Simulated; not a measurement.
# Si2NH5S2 at 2 levels of theory: results, times and hardware

Si2NH5S2 has 10 atoms, and is taken here as neutral and with spin multiplicity 1. A geometry optimisation at the PBE0/6-31G level (71 basis functions) needed 3.2 min, on 1 thread of an Arm Neoverse V1. Every run below took under five minutes.

Neighbour distances at the start include: S–S 1.99 Å, Si–S 2.18 Å, Si–N 1.61 to 1.66 Å, S–H 1.36 Å. Geometry optimisations, computed with an electronic-structure code.

| Method | Basis | Energy (hartree) | Dipole (D) | Wall time | Hardware | Notes |
| --- | --- | --- | --- | --- | --- | --- |
| HF | STO-3G (46 functions) | −1414.17161 | 2.82 | 44 s | 1 thread, Arm Neoverse V2 | unrestricted |
| PBE0 | 6-31G (71 functions) | −1432.36746 | 3.80 | 3.2 min | 1 thread, Arm Neoverse V1 |  |

No cost ratio is given, since the runs differ in hardware and settings. ⟨S²⟩ of the unrestricted determinant reaches 0.98, against 0.00 for a pure spin state.

The PBE0/6-31G run was launched with `dft run input.yaml --threads 1 --pin off --max-ram 2048MiB --backend cpu --events-out ev --progress --plain --runs-dir out`.

Each time is the wall time of a single run on a host shared with other jobs, which makes it rough. The times of the program are those of a development build of December 2026. Unless noted, its times include a search for a lower state from other starts. The results hold for the settings shown, and need not be converged.
